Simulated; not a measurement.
# The cost of calculations on Si17N24

The system is a supercell of composition Si17N24 with a charge of −2 per cell. A run at the HSE06 level (41 atoms, 1×1×1 shifted k mesh) finished in 21 s, on one NVIDIA H100 GPU and 4 threads of an AMD EPYC 7R13 (Zen 3), building on an earlier run. Every run below took under a minute.

Cell: 41 atoms, edges of 7.663, 7.663 and 8.778 Å, angles of 90°, 90° and 120°, 10.89 Å³ per atom. Single points with forces, run with an electronic-structure code. Settings: spin-polarised; total moment held. Hardware for each run: one NVIDIA H100 GPU and 4 threads of an AMD EPYC 7R13 (Zen 3).
- PBE (plane waves to 420 eV with PAW (an earlier set); 2×2×2 shifted mesh; started from an earlier run; also populations, field gradients and analysis of states): 6.0 s; gap 0.20 eV, largest force 0.188 eV/Å, net moment 2.00 μB
- r²SCAN (plane waves to 500 eV with PAW (an earlier set); 1×1×1 shifted mesh): 2.8 s; gap 0.48 eV, largest force 0.372 eV/Å, net moment 2.00 μB
- HSE06 (plane waves to 420 eV with PAW (an earlier set); 1×1×1 shifted mesh; started from an earlier run; also populations, field gradients and analysis of states): 21 s; gap 1.21 eV, largest force 0.855 eV/Å, net moment 2.00 μB

No ratio to PBE is drawn for r²SCAN or HSE06, since the runs differ in settings. At one k point in this cell, the results of HSE06 may be off.

Each time is the wall time of a single run on a shared host, where other jobs can slow it. Other jobs may have used the GPU too. The program was a development build of December 2026, and later builds may differ in speed. With spin, its times can include a search for a lower state. Gaps lie between the cell's highest filled and lowest empty level on the k mesh. The 1×1×1 mesh is coarse, and a denser one would cost more. Results belong to these settings; their convergence is not shown here.
